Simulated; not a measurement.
# CCl2FI: results and run times by method

CCl2FI (SMILES FC(Cl)(Cl)I) has 5 atoms, and is taken here as neutral and with spin multiplicity 3, which need not be its ground state. A run at the PBE0-DH/def2-SVPD level (132 basis functions) took 16 s, on 4 threads of an Arm Neoverse V2.

Neighbour distances: C–I 2.16 Å, C–Cl 1.76 Å, C–F 1.33 Å. Single points with forces, computed with an electronic-structure code. Settings: core potential. Each one ran with 4 threads of an Arm Neoverse V2.

| Method | Basis | Energy (hartree) | Dipole (D) | Wall time | Notes |
| --- | --- | --- | --- | --- | --- |
| r²SCAN50-D4 | def2-TZVPD (228 functions) | −1358.48383 | 1.66 | 64 s | restricted open-shell; scalar-relativistic |
| PBE0-DH | def2-SVPD (132 functions) | −1354.93153 | – | 16 s | 16 frozen orbitals; unrestricted |

No cost ratio is given, since the runs differ in settings.

The PBE0-DH/def2-SVPD run was launched with `dft run in.yaml --threads 4 --pin off --events-out ev --progress --plain --max-ram 10444MiB`.

Each time is the wall time of a single run on a host shared with other jobs, which makes it rough. The program was a development build of December 2026, and later builds may differ in speed. Unless noted, its times include a search for a lower state from other starts. The results hold for the settings shown, and need not be converged.
